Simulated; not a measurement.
The cost of calculations on Ga12As11H32

Ga12As11H32 has 55 atoms, and is taken here with a charge of −1 and with spin multiplicity 3, which need not be its ground state. A run at the PBE0-D4/def2-SVP level (896 basis functions) needed 63 s, on one NVIDIA H100 GPU and 11 threads of an AMD EPYC 7R13 (Zen 3). Every run below took under five minutes.

Neighbour distances: Ga–As 2.42 to 2.54 Å, As–H 1.52 to 1.53 Å, Ga–H 1.58 to 1.60 Å. Single points, run with an electronic-structure code. Settings: def2-SVP (896 functions); unrestricted; no search from other starts; density fitting. Hardware for each run: one NVIDIA H100 GPU and 11 threads of an AMD EPYC 7R13 (Zen 3).

Method   Energy (hartree)  Wall time  Notes
PBE-D4   −47699.56020      17 s       started from an earlier run
PBE0-D4  −47700.79338      63 s

No cost ratio is given, since the runs differ in settings. The highest filled level lies above zero in at least one run, where the extra charge is then held only by the finite basis.

The PBE0-D4 run was launched with:
    dft run in.yaml --threads 11 --pin off --events-out ev --progress --plain --max-ram 174080MiB --backend cuda --devices 0, --max-vram 75GiB

Each time is the wall time of a single run on a host shared with other jobs, which makes it rough. The times of the program are those of a development build of December 2026. The results hold for the settings shown, and need not be converged.
